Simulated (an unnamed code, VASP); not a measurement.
# GdY3 at 2 levels of theory: results, times and hardware

The system is a crystal of composition GdY3. A relaxation at fixed volume at the r²SCAN-D3(BJ)-ATM+U level (4 atoms, 8×8×8 k mesh) finished in 2.3 min in the unnamed code, on 4 threads of an Arm Neoverse V1, building on an earlier run.

Starting cell: 4 atoms, space group I4/mmm, edges of 6.282 Å, angles of 131.7°, 131.7° and 70.6°, 33.80 Å³ per atom. Relaxation at fixed volume, run with the unnamed code. Further output: populations. Settings: plane waves to 500 eV with PAW; an 8×8×8 k mesh; spin-polarised; started from an earlier run. r²SCAN-D3(BJ)-ATM+U (U = 4 eV on Gd) took 2.3 min on 4 threads of an Arm Neoverse V1. Result: no gap, net moment 8.78 μB.

Another cell: 4 atoms, space group I4/mmm, edges of 6.420 Å, angles of 133.9°, 133.9° and 67.3°, 33.80 Å³ per atom. Single point with forces, stress and populations, computed with VASP 6.6.1. Settings: plane waves to 600 eV with PAW (Gd, Y_sv); a 12×12×12 k mesh; spin-polarised; PBEsol. Result: no gap, pressure −3.4 GPa, net moment 7.29 μB.

The r²SCAN-D3(BJ)-ATM+U run was launched with `dft run input.yaml --threads 4 --pin off --max-ram 6144MiB --backend cpu --events-out ev --progress --plain --runs-dir out`.

Each time is the wall time of a single run on a shared host, where other jobs can slow it. The times of the unnamed code are those of a development build of December 2026. Results belong to these settings; their convergence is not shown here.
